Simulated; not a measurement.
# C5H4FNO: results and run times by method

C5H4FNO (SMILES N#CC1=CCC(F)O1) has 12 atoms, and is taken here as neutral and with spin multiplicity 1. A run at the CCSD(T)/def2-SVP level (132 basis functions) finished in 26 s, on 4 threads of an Arm Neoverse V1.

Neighbour distances include: C–F 1.38 Å, C–O 1.38 to 1.42 Å, C–N 1.17 Å, C–C 1.36 to 1.54 Å. Single points, run with an electronic-structure code. Hardware for each run: 4 threads of an Arm Neoverse V1.
- MP2 (def2-TZVPP, 304 functions; 8 frozen orbitals): 7.8 s; energy −421.99405 hartree, correlation energy −1.45395 hartree
- CCSD(T) (def2-SVP, 132 functions; 8 frozen orbitals): 26 s; energy −421.29558 hartree, correlation energy −1.24999 hartree

No cost ratio is given, since the runs differ in settings.

Another geometry was used too. Neighbour distances include: C–F 1.38 Å, C–O 1.38 to 1.39 Å, C–N 1.14 Å, C–C 1.34 to 1.54 Å. Single point, computed with an electronic-structure code. Settings: def2-SVP (132 functions); no search from other starts. r²SCAN-D4 took 1.8 s on 4 threads of an Arm Neoverse V1. Result: energy −422.16837 hartree.

The CCSD(T)/def2-SVP run was launched with `dft run input.yaml --threads 4 --pin off --max-ram 7830MiB --events-out events.jsonl --progress --plain --runs-dir runs`.

Times are wall-clock times, each measured once on a shared host, where other jobs can slow it. The times of the program are those of a development build of December 2026. Unless noted, its times include a search for a lower state from other starts. The results hold for the settings shown, and need not be converged.
